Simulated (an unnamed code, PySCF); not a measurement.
# The cost of calculations on C5H7N

C5H7N (SMILES C#CCC(C)=N) has 13 atoms, and is taken here as neutral and with spin multiplicity 1. A run at the r²SCAN-D4/def2-SVP level (119 basis functions) needed 1.1 s in the unnamed code, on 4 threads of an Arm Neoverse V2.

Neighbour distances: C–N 1.26 Å, C–C 1.20 to 1.51 Å, N–H 1.02 Å, C–H 1.05 to 1.09 Å. Single points, computed with the unnamed code. Each one ran with 4 threads of an Arm Neoverse V2.

| Method | Basis | Energy (hartree) | Wall time | Notes |
| --- | --- | --- | --- | --- |
| r²SCAN-D4 | def2-SVP (119 functions) | −249.06920 | 1.1 s | no search from other starts |
| HF | STO-3G (37 functions) | −244.71422 | 0.12 s |  |

No cost ratio is given, since the runs differ in settings.

Neighbour distances: C–N 1.26 Å, C–C 1.20 to 1.51 Å, N–H 1.02 Å, C–H 1.05 to 1.09 Å. NMR calculation, run with PySCF 2.14.0 (with in-house routines). Settings: 6-31G* (98 functions); density fitting; OPBE. Result: mean C shielding 125.2 ppm, mean H shielding 28.92 ppm, HOMO–LUMO gap 4.81 eV.

The r²SCAN-D4/def2-SVP run was launched with `dft run input.yaml --threads 4 --pin off --max-ram 8700MiB --events-out events.jsonl --progress --plain --runs-dir runs`.

Times are wall-clock times, each measured once on a shared host, where other jobs can slow it. The unnamed code was a development build of December 2026, and later builds may differ in speed. Unless noted, its times include a search for a lower state from other starts. The results hold for the settings shown, and need not be converged.
